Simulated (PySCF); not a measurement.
The cost of calculations on C3H7O2S

C3H7O2S (SMILES COC([S-])OC) has 13 atoms, and is taken here with a charge of −1 and with spin multiplicity 1. An NMR calculation at the PBE0/pcSseg-1 level (144 basis functions) took 18 s in PySCF, on 1 thread of an Intel Xeon Platinum 8375C (Ice Lake).

Neighbour distances: C–S 1.80 Å, C–O 1.39 to 1.41 Å, C–H 1.10 to 1.12 Å. NMR calculation, computed with PySCF 2.14.0 (with in-house routines). Settings: pcSseg-1 (144 functions); density fitting. PBE0 took 18 s on 1 thread of an Intel Xeon Platinum 8375C (Ice Lake). Result: mean C shielding 107.0 ppm, mean H shielding 27.65 ppm, HOMO–LUMO gap 5.67 eV.

The geometry is the same as above. Single point with fields on a grid, computed with PySCF 2.14.0 (with in-house routines). Settings: ma-def2-TZVP (258 functions); density fitting. ωB97X-D3(BJ) took 30 s on 1 thread of an Intel Xeon Platinum 8375C (Ice Lake). Result: energy −667.40413 hartree, HOMO–LUMO gap 6.99 eV.

Each time is the wall time of a single run on a shared host, where other jobs can slow it. The results hold for the settings shown, and need not be converged.
